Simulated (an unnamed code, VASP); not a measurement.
# BaPd2O3: results and run times by method

The system is a crystal of composition BaPd2O3. A relaxation of cell and atoms at the r²SCAN+rVV10 level (6 atoms, 6×6×8 k mesh) needed 33 min in VASP, with 1 MPI rank on an AMD EPYC (Zen 5).

Starting cell: 6 atoms, space group P6/mmm, edges of 5.405, 5.405 and 3.158 Å, angles of 90°, 90° and 120°, 13.32 Å³ per atom. Relaxation of cell and atoms, computed with VASP 6.6.1. Settings: plane waves to 660 eV with PAW (Ba_sv, O, Pd); a 6×6×8 k mesh; no spin polarisation. r²SCAN+rVV10 took 33 min with 1 MPI rank on an AMD EPYC (Zen 5). Result: relaxed volume 13.68 Å³/atom, no gap.

The time of r²SCAN+rVV10 includes a first relaxation with PBE, which took 7.8 min.

Starting cell: 6 atoms, space group P6/mmm, edges of 5.787, 5.787 and 3.194 Å, angles of 90°, 90° and 120°, 15.44 Å³ per atom. Relaxation of cell and atoms, run with the unnamed code. Settings: plane waves to 420 eV with PAW; a 6×6×6 k mesh; no spin polarisation; PBEsol. Result: relaxed volume 13.32 Å³/atom, no gap.

Each step of the r²SCAN+rVV10 run was launched with `mpirun -np 1 vasp_std > vasp.out`.

Times are wall-clock times, each measured once on a shared host, where other jobs can slow it. Results belong to these settings; their convergence is not shown here.
